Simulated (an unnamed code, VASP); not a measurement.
# CsLiBr2: results and run times by method

The system is a crystal of composition CsLiBr2. A relaxation of cell and atoms at the r²SCAN+rVV10 level (8 atoms, 6×6×6 k mesh) finished in 55 s in the unnamed code, on 4 threads of an Arm Neoverse V2.

Starting cell: 8 atoms, space group I4_1/amd, edges of 7.710 Å, angles of 127°, 127° and 78.2°, 35.35 Å³ per atom. Relaxation of cell and atoms, run with the unnamed code. Settings: plane waves to 500 eV with PAW; a 6×6×6 k mesh; no spin polarisation. r²SCAN+rVV10 took 55 s on 4 threads of an Arm Neoverse V2. Result: relaxed volume 35.81 Å³/atom, gap 4.66 eV.

The cell is the same as at the start above. Single point with forces and stress, run with VASP 6.6.1. Settings: plane waves to 750 eV with PAW (Br, Cs_sv, Li_sv); a 6×6×6 k mesh; no spin polarisation; PBEsol. Result: gap 4.02 eV, pressure 0.0 GPa.

The r²SCAN+rVV10 run was launched with `dft run input.yaml --threads 4 --pin off --max-ram 4608MiB --backend cpu --events-out ev --progress --plain --runs-dir out`.

Each time is the wall time of a single run on a host shared with other jobs, which makes it rough. The unnamed code was a development build of December 2026, and later builds may differ in speed. Gaps are read on the k mesh, which can miss the band edges. The results hold for the settings shown, and need not be converged.
